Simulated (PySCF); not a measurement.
# Timings for C3H9Pb: BP86, CAM-B3LYP and more

C3H9Pb has 13 atoms, and is taken here with a charge of +1 and with spin multiplicity 1. A run at the CAM-B3LYP level (113 basis functions) took 9.7 s in PySCF, on 2 threads of an AMD EPYC 7R43 (Zen 3), building on an earlier run. Every run below took under a minute.

Neighbour distances: Pb–C 2.25 Å, C–H 1.10 to 1.11 Å. Single points with forces, computed with PySCF 2.14.0. Settings: Pb def2-SVP with ECP60, C def2-SVP, H def2-SVP (113 functions); density fitting; started from an earlier run. Each run used 2 threads of an AMD EPYC 7R43 (Zen 3).
- BP86: 8.5 s; energy −312.36550 hartree, HOMO–LUMO gap 3.71 eV
- M06-L: 14 s; energy −312.31931 hartree, HOMO–LUMO gap 4.25 eV
- HF: 2.9 s; energy −310.29732 hartree, HOMO–LUMO gap 10.83 eV
- CAM-B3LYP: 9.7 s; energy −312.09523 hartree, HOMO–LUMO gap 7.67 eV

No ratio to BP86 is drawn for M06-L or CAM-B3LYP, because of a start from an earlier run.

The CAM-B3LYP run was launched with `OMP_NUM_THREADS=2 python run.py`.

Times are wall-clock times, each measured once on a host shared with other jobs, which makes it rough. Results belong to these settings; their convergence is not shown here.
